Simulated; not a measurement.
# Timings for HfAlN4H11O3: PBE, CCSD(T) and more

HfAlN4H11O3 has 20 atoms, and is taken here as neutral and with spin multiplicity 1. A run at the CCSD(T)/def2-TZVPP level took 38 s, on one NVIDIA H100 GPU and 4 threads of an AMD EPYC 7R13 (Zen 3). Every run below took under a minute.

Neighbour distances include: Hf–Al 3.24 Å, Hf–O 2.18 Å, Hf–N 2.03 to 2.34 Å, Al–O 1.72 to 1.84 Å. Single points, computed with an electronic-structure code. Settings: def2-TZVPP; core potential. Each one ran with one NVIDIA H100 GPU and 4 threads of an AMD EPYC 7R13 (Zen 3).

| Method | Energy (hartree) | Dipole (D) | Wall time | Notes |
| --- | --- | --- | --- | --- |
| PBE-D4 | −741.77698 | 2.63 | 2.2 s | also forces |
| r²SCAN-D4 | −742.17044 | 2.61 | 4.4 s | also forces |
| B3LYP-D4 | −742.46903 | 2.59 | 4.0 s | also forces |
| PBE0-D4 | −741.77728 | 2.59 | 4.2 s | also forces |
| ωB97M-V | −742.15096 | 2.50 | 7.2 s | also forces |
| PBE-QIDH | −741.55094 | – | 3.9 s |  |
| MP2 | −740.85046 | – | 2.0 s |  |
| CCSD(T) | −740.95864 | – | 38 s |  |

No ratio to PBE-D4 is drawn for the higher levels, because of different settings or a GPU on a shared host.

Each time is the wall time of a single run on a shared host, where other jobs can slow it. Other jobs may have used the GPU too. The program was a development build of December 2026, and later builds may differ in speed. Unless noted, its times include a search for a lower state from other starts. Results belong to these settings; their convergence is not shown here.
